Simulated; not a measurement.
# Au3H3: results and run times by method

Au3H3 has 6 atoms, and is taken here with a charge of +1 and with spin multiplicity 2. A run at the CCSD(T)/def2-SVP level (111 basis functions) finished in 2.4 min, on 4 threads of an Arm Neoverse V2, building on an earlier run.

Neighbour distances: Au–Au 2.68 to 2.76 Å, Au–H 1.59 to 1.79 Å. Single points, run with an electronic-structure code. Settings: unrestricted; no search from other starts; core potential; started from an earlier run. Each one ran with 4 threads of an Arm Neoverse V2.

| Method | Basis | Energy (hartree) | Correlation energy (hartree) | Wall time | Notes |
| --- | --- | --- | --- | --- | --- |
| PBE-D4 | def2-TZVP (138 functions) | −408.85631 | – | 2.9 s | also forces |
| revPBE-D4 | def2-TZVP (138 functions) | −409.00427 | – | 2.9 s |  |
| r²SCAN-D4 | def2-TZVP (138 functions) | −408.90747 | – | 6.0 s |  |
| HF | def2-TZVP (138 functions) | −405.84293 | – | 2.0 s |  |
| BHLYP-D4 | def2-TZVP (138 functions) | −408.30776 | – | 5.5 s |  |
| LC-ωPBE | def2-TZVP (138 functions) | −408.77564 | – | 3.6 s |  |
| PBE0-D4 | def2-TZVP (138 functions) | −408.71164 | – | 3.7 s |  |
| MP2 | def2-TZVP (138 functions) | −407.15205 | −1.30912 | 2.4 s | no frozen orbitals |
| RPA@PBE | def2-TZVP (138 functions) | −407.46762 | −1.71362 | 6.5 s | no frozen orbitals |
| CCSD(T) | def2-SVP (111 functions) | −406.89032 | −1.07622 | 2.4 min | no frozen orbitals |

No ratio to PBE-D4/def2-TZVP is drawn for the higher levels, since the runs differ in settings.

The CCSD(T)/def2-SVP run was launched with `dft run in.yaml --threads 4 --pin off --events-out ev --progress --plain --max-ram 3916MiB`.

Times are wall-clock times, each measured once on a shared host, where other jobs can slow it. The times of the program are those of a development build of December 2026. The results hold for the settings shown, and need not be converged.
